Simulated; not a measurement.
# Timings for MgEu3: PBE and r²SCAN

The system is a crystal of composition MgEu3. A run at the r²SCAN+U level (4 atoms, 6×6×6 k mesh) finished in 16 s, on 4 threads of an Arm Neoverse V1, building on an earlier run. Every run below took under a minute.

Cell: 4 atoms, space group Fm-3m, edges of 5.947 Å, angles of 60°, 37.19 Å³ per atom. Single points with forces, stress and populations, run with an electronic-structure code. Settings: spin-polarised. Each one ran with 4 threads of an Arm Neoverse V1.

| Method | Basis | k mesh | Gap (eV) | Pressure (GPa) | Net moment (μB) | Wall time | Notes |
| --- | --- | --- | --- | --- | --- | --- | --- |
| PBE+U | PAW, 420 eV | 3×3×3 | none | 1.0 | 7.66 | 6.1 s | U = 6 eV on Eu |
| r²SCAN+U | PAW, 500 eV | 6×6×6 | none | 1.1 | 7.23 | 16 s | U = 4 eV on Eu; started from an earlier run |

No ratio is drawn from the two times, since the runs differ in settings.

The r²SCAN+U run was launched with `dft run input.yaml --threads 4 --pin off --max-ram 6144MiB --backend cpu --events-out ev --progress --plain --runs-dir out`.

Each time is the wall time of a single run on a shared host, where other jobs can slow it. The times of the program are those of a development build of December 2026. With spin, its times can include a search for a lower state. Results belong to these settings; their convergence is not shown here.
